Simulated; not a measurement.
What r²SCAN and CCSD(T) cost for C6H5FO

C6H5FO (SMILES C=Cc1ccoc1F) has 13 atoms, and is taken here as neutral and with spin multiplicity 1. A run at the CCSD(T)/def2-SVP level (137 basis functions) took 81 s, on 2 threads of an Intel Xeon at 2.5 GHz (Skylake/Cascade Lake). Every run below took under five minutes.

Neighbour distances: C–F 1.31 Å, C–O 1.33 to 1.36 Å, C–C 1.34 to 1.45 Å, C–H 1.09 to 1.10 Å. Single points, run with an electronic-structure code. Each one ran with 2 threads of an Intel Xeon at 2.5 GHz (Skylake/Cascade Lake).

Method   Basis                       Energy (hartree)  Correlation energy (hartree)  Wall time  Notes
MP2      def2-TZVPP (318 functions)  −405.93793        −1.41768                      38 s       8 frozen orbitals
CCSD(T)  def2-SVP (137 functions)    −405.27657        −1.22588                      81 s       8 frozen orbitals

No ratio is drawn from the two times, since the runs differ in settings.

Another geometry was used too. Neighbour distances: C–F 1.33 Å, C–O 1.33 to 1.35 Å, C–C 1.33 to 1.45 Å, C–H 1.07 to 1.08 Å. Single point, run with an electronic-structure code. Settings: def2-SVP (137 functions); no search from other starts. r²SCAN-D4 took 4.8 s on 2 threads of an Intel Xeon at 2.5 GHz (Skylake/Cascade Lake). Result: energy −406.14129 hartree, HOMO–LUMO gap 4.34 eV.

The CCSD(T)/def2-SVP run was launched with:
    dft run input.yaml --threads 2 --pin off --max-ram 5220MiB --events-out events.jsonl --progress --plain --runs-dir runs

Each time is the wall time of a single run on a host shared with other jobs, which makes it rough. The program was a development build of December 2026, and later builds may differ in speed. Unless noted, its times include a search for a lower state from other starts. The results hold for the settings shown, and need not be converged.
